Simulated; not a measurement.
Timings for C7H9O4PRu: LDA, CCSD(T) and more

C7H9O4PRu (SMILES C[P+](C)(C)[Ru-5]([C]#[O+])([C]#[O+])([C]#[O+])[C]#[O+]) has 22 atoms, and is taken here as neutral and with spin multiplicity 1. A run at the CCSD(T)/def2-TZVPP level (565 basis functions) finished in 91 s, on one NVIDIA H100 GPU and 11 threads of an AMD EPYC 7R13 (Zen 3). Every run below took under five minutes.

Neighbour distances include: Ru–P 2.33 Å, Ru–C 1.92 Å, C–P 1.82 Å, C–O 1.14 Å. Single points, computed with an electronic-structure code. Settings: core potential. Each one ran with one NVIDIA H100 GPU and 11 threads of an AMD EPYC 7R13 (Zen 3).

Method        Basis                        Energy (hartree)  Correlation energy (hartree)  HOMO–LUMO gap (eV)  Dipole (D)  Wall time  Notes
LDA           def2-TZVPP (565 functions)   −1003.71930       –                             2.74                –           3.0 s
BLYP-D4       def2-TZVPP (565 functions)   −1009.64015       –                             2.75                –           5.0 s
B97M-V        def2-TZVPP (565 functions)   −1009.56639       –                             3.07                –           7.5 s
r²SCAN-D4     def2-TZVPP (565 functions)   −1009.48417       –                             3.11                5.50        5.5 s      also forces
CAM-B3LYP-D4  def2-TZVPP (565 functions)   −1009.46096       –                             6.92                –           4.6 s
HSE06-D4      def2-TZVPP (565 functions)   −1008.93484       –                             3.91                –           5.0 s
PBE0-D4       def2-TZVPP (565 functions)   −1008.97144       –                             4.67                –           8.0 s
PBE-QIDH      def2-TZVPP (565 functions)   −1008.73592       –                             –                   –           6.5 s      16 frozen orbitals
MP2           def2-QZVPP (1055 functions)  −1008.18693       −3.18446                      –                   –           10 s       16 frozen orbitals
RPA@PBE       def2-TZVPP (565 functions)   −1009.15593       −4.37096                      –                   –           8.5 s      16 frozen orbitals
CCSD(T)       def2-TZVPP (565 functions)   −1008.00888       −3.04561                      –                   –           91 s       16 frozen orbitals

No ratio to LDA/def2-TZVPP is drawn for the higher levels, because of different settings or a GPU on a shared host.

The CCSD(T)/def2-TZVPP run was launched with:
    dft run in.yaml --threads 11 --pin off --events-out ev --progress --plain --max-ram 174080MiB --backend cuda --devices 0, --max-vram 75GiB

Times are wall-clock times, each measured once on a host shared with other jobs, which makes it rough. The times of the program are those of a development build of December 2026. Unless noted, its times include a search for a lower state from other starts. Results belong to these settings; their convergence is not shown here.
